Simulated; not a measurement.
# The cost of calculations on Al2Si2

Al2Si2 has 4 atoms, and is taken here as neutral and with spin multiplicity 5, which need not be its ground state. A run at the CCSD(T)/def2-TZVPP level (168 basis functions) took 12 s, on 4 threads of an Arm Neoverse V2, building on an earlier run. Every run below took under a minute.

Neighbour distances: Al–Si 2.49 Å, Al–Al 2.84 Å. Single points, run with an electronic-structure code. Settings: unrestricted; no search from other starts; started from an earlier run. Hardware for each run: 4 threads of an Arm Neoverse V2.

| Method | Basis | Energy (hartree) | Correlation energy (hartree) | Wall time | Notes |
| --- | --- | --- | --- | --- | --- |
| BLYP-D4 | def2-TZVP (148 functions) | −1063.77472 | – | 3.0 s |  |
| PBE-D4 | def2-TZVP (148 functions) | −1063.20804 | – | 2.3 s |  |
| B97M-V | def2-TZVP (148 functions) | −1063.48634 | – | 8.5 s |  |
| r²SCAN-D4 | def2-TZVP (148 functions) | −1063.64777 | – | 13 s |  |
| CAM-B3LYP-D4 | def2-TZVP (148 functions) | −1063.74098 | – | 7.5 s |  |
| PBE0-D4 | def2-TZVP (148 functions) | −1063.29109 | – | 4.2 s |  |
| ωB97M-V | def2-TZVP (148 functions) | −1063.66332 | – | 26 s |  |
| MP2 | def2-TZVP (148 functions) | −1061.90215 | −0.29590 | 2.1 s | 20 frozen orbitals |
| RPA@PBE | def2-TZVP (148 functions) | −1062.13332 | −0.57514 | 3.1 s | 20 frozen orbitals |
| CCSD(T) | def2-TZVPP (168 functions) | −1061.97159 | −0.36515 | 12 s | 20 frozen orbitals |

No ratio to PBE-D4/def2-TZVP is drawn for the higher levels, because of different settings or a start from an earlier run.

The CCSD(T)/def2-TZVPP run was launched with `dft run in.yaml --threads 4 --pin off --events-out ev --progress --plain --max-ram 3916MiB`.

Each time is the wall time of a single run on a host shared with other jobs, which makes it rough. The program was a development build of December 2026, and later builds may differ in speed. Results belong to these settings; their convergence is not shown here.
